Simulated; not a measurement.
# C6H14FIn: results and run times by method

C6H14FIn has 22 atoms, and is taken here with a charge of +1 and with spin multiplicity 2. A run at the r²SCAN/ANO-RCC-VTZP level (474 basis functions) finished in 26 s, on one NVIDIA H100 GPU and 4 threads of an AMD EPYC 7R13 (Zen 3).

Neighbour distances: In–F 1.99 Å, In–C 2.16 to 2.17 Å, C–C 1.52 Å, C–H 1.09 to 1.10 Å. Single points with forces, computed with an electronic-structure code. Hardware for each run: one NVIDIA H100 GPU and 4 threads of an AMD EPYC 7R13 (Zen 3).

| Method | Basis | Energy (hartree) | Wall time | Notes |
| --- | --- | --- | --- | --- |
| B97M-V | def2-TZVP (351 functions) | −526.86754 | 4.8 s | unrestricted; no search from other starts; core potential |
| r²SCAN | ANO-RCC-VTZP (474 functions) | −6217.69525 | 26 s | restricted open-shell |

No cost ratio is given, since the runs differ in settings.

The r²SCAN/ANO-RCC-VTZP run was launched with `dft run in.yaml --threads 4 --pin off --events-out ev --progress --plain --max-ram 46080MiB --backend cuda --devices 0, --max-vram 37GiB`.

Times are wall-clock times, each measured once on a shared host, where other jobs can slow it. Other jobs may have used the GPU too. The times of the program are those of a development build of December 2026. Unless noted, its times include a search for a lower state from other starts. The results hold for the settings shown, and need not be converged.
